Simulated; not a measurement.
# Timings for CH2BLiZn: HF and r²SCAN

CH2BLiZn has 6 atoms, and is taken here as neutral and with spin multiplicity 1. A run at the r²SCAN-D4/def2-SVP level (78 basis functions) finished in 1.6 s, on 2 threads of an Arm Neoverse V1. Every run below took under ten seconds.

Neighbour distances include: Zn–C 2.01 Å, B–C 1.46 Å, Li–C 1.87 Å, Li–B 2.61 Å. Single points, computed with an electronic-structure code. Each one ran with 2 threads of an Arm Neoverse V1.

| Method | Basis | Energy (hartree) | Wall time | Notes |
| --- | --- | --- | --- | --- |
| r²SCAN-D4 | def2-SVP (78 functions) | −1850.58866 | 1.6 s | no search from other starts |
| HF | STO-3G (35 functions) | −1827.46353 | 0.58 s |  |

No ratio is drawn from the two times, since the runs differ in settings.

The r²SCAN-D4/def2-SVP run was launched with `dft run input.yaml --threads 2 --pin off --max-ram 4350MiB --events-out events.jsonl --progress --plain --runs-dir runs`.

Times are wall-clock times, each measured once on a host shared with other jobs, which makes it rough. The times of the program are those of a development build of December 2026. Unless noted, its times include a search for a lower state from other starts. The results hold for the settings shown, and need not be converged.
